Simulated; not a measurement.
# The cost of calculations on Co2N4H8

Co2N4H8 has 14 atoms, and is taken here with a charge of +1 and with spin multiplicity 6, which need not be its ground state. A run at the PBE0-D4/def2-TZVP level (262 basis functions) finished in 1.9 min, on 4 threads of an Arm Neoverse V1. Every run below took under five minutes.

Neighbour distances: Co–Co 2.25 Å, Co–N 1.82 to 2.03 Å, N–H 1.03 Å. Single points, run with an electronic-structure code. Settings: def2-TZVP (262 functions); unrestricted; no search from other starts. Each one ran with 4 threads of an Arm Neoverse V1.

| Method | Energy (hartree) | Wall time | Notes |
| --- | --- | --- | --- |
| PBE-D4 | −2988.61518 | 12 s | started from an earlier run |
| r²SCAN-D4 | −2989.17500 | 57 s | started from an earlier run |
| PBE0-D4 | −2988.56251 | 1.9 min |  |

No ratio to PBE-D4 is drawn for r²SCAN-D4 or PBE0-D4, because of different settings or a start from an earlier run. ⟨S²⟩ of the unrestricted determinant reaches 9.33, against 8.75 for a pure spin state.

The PBE0-D4 run was launched with `dft run in.yaml --threads 4 --pin off --events-out ev --progress --plain --max-ram 4787MiB`.

Each time is the wall time of a single run on a host shared with other jobs, which makes it rough. The program was a development build of December 2026, and later builds may differ in speed. Results belong to these settings; their convergence is not shown here.
